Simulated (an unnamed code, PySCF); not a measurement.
# C3H12GeSi: results and run times by method

C3H12GeSi (SMILES C[CH2][GeH]([CH3])[SiH3]) has 17 atoms, and is taken here as neutral and with spin multiplicity 1. A run at the CCSD(T)/def2-SVP level (152 basis functions) took 32 s in the unnamed code, on 4 threads of an Arm Neoverse V1.

Neighbour distances include: Ge–Si 2.39 Å, Ge–C 1.96 to 1.97 Å, C–C 1.52 Å, Ge–H 1.55 Å. Single points, run with the unnamed code. Each run used 4 threads of an Arm Neoverse V1.

| Method | Basis | Energy (hartree) | Correlation energy (hartree) | Wall time | Notes |
| --- | --- | --- | --- | --- | --- |
| MP2 | def2-TZVPP (351 functions) | −2485.88264 | −0.93260 | 9.6 s | 17 frozen orbitals |
| CCSD(T) | def2-SVP (152 functions) | −2485.32935 | −0.87566 | 32 s | 17 frozen orbitals |

No cost ratio is given, since the runs differ in settings.

Another geometry was used too. Neighbour distances include: Ge–Si 2.35 Å, Ge–C 1.98 to 2.00 Å, C–C 1.52 Å, Ge–H 1.53 Å. TDDFT calculation with polarisability and fields on a grid, run with PySCF 2.14.0 (with in-house routines). Settings: def2-SVPD (218 functions); density fitting; PBE0 (6 singlets and 2 triplets). Result: lowest singlet excitation 6.98 eV, HOMO–LUMO gap 8.11 eV.

Neighbour distances include: Ge–Si 2.35 Å, Ge–C 1.98 to 2.00 Å, C–C 1.52 Å, Ge–H 1.53 Å. Single point, run with the unnamed code. Settings: def2-SVP (152 functions); no search from other starts. r²SCAN-D4 took 2.1 s on 4 threads of an Arm Neoverse V1. Result: energy −2487.48735 hartree.

The CCSD(T)/def2-SVP run was launched with `dft run input.yaml --threads 4 --pin off --max-ram 7830MiB --events-out events.jsonl --progress --plain --runs-dir runs`.

Each time is the wall time of a single run on a shared host, where other jobs can slow it. The times of the unnamed code are those of a development build of December 2026. Unless noted, its times include a search for a lower state from other starts. Results belong to these settings; their convergence is not shown here.
